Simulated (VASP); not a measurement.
# Timings for Be2ZnTe2Se: PBEsol, HSE06 and more

The system is an interface cell of composition Be2ZnTe2Se. A run at the HSE06 level (6 atoms, 4×4×2 k mesh) finished in 20 min in VASP, with 1 MPI rank on an Intel Xeon.

Cell: 6 atoms, edges of 3.983, 3.983 and 9.761 Å, angles of 90°, 90° and 120°. Single points with forces and stress, computed with VASP 6.6.1. Settings: no spin polarisation.

| Method | Basis | k mesh | Gap (eV) | Largest force (eV/Å) | Wall time | Hardware |
| --- | --- | --- | --- | --- | --- | --- |
| PBEsol | PAW (Be, Se, Te, Zn), 520 eV | 6×6×3 | 1.35 | 0.016 | 61 s | 1 MPI rank, Intel Xeon |
| r²SCAN | PAW (Be, Se, Te, Zn), 580 eV | 4×4×2 | 1.81 | 0.031 | 2.2 min | 1 MPI rank, Intel Xeon Platinum 8481C (Sapphire Rapids) |
| HSE06 | PAW (Be, Se, Te, Zn), 520 eV | 4×4×2 | 2.18 | 0.161 | 20 min | 1 MPI rank, Intel Xeon |

No ratio to PBEsol is drawn for r²SCAN or HSE06, since the runs differ in hardware or settings. The times of r²SCAN and HSE06 include a first step with PBE, which took 34 s and 28 s.

Each step of the HSE06 run was launched with `mpirun -np 1 vasp_std > vasp.out`.

Each time is the wall time of a single run on a shared host, where other jobs can slow it. Gaps lie between the cell's highest filled and lowest empty level on the k mesh. The results hold for the settings shown, and need not be converged.
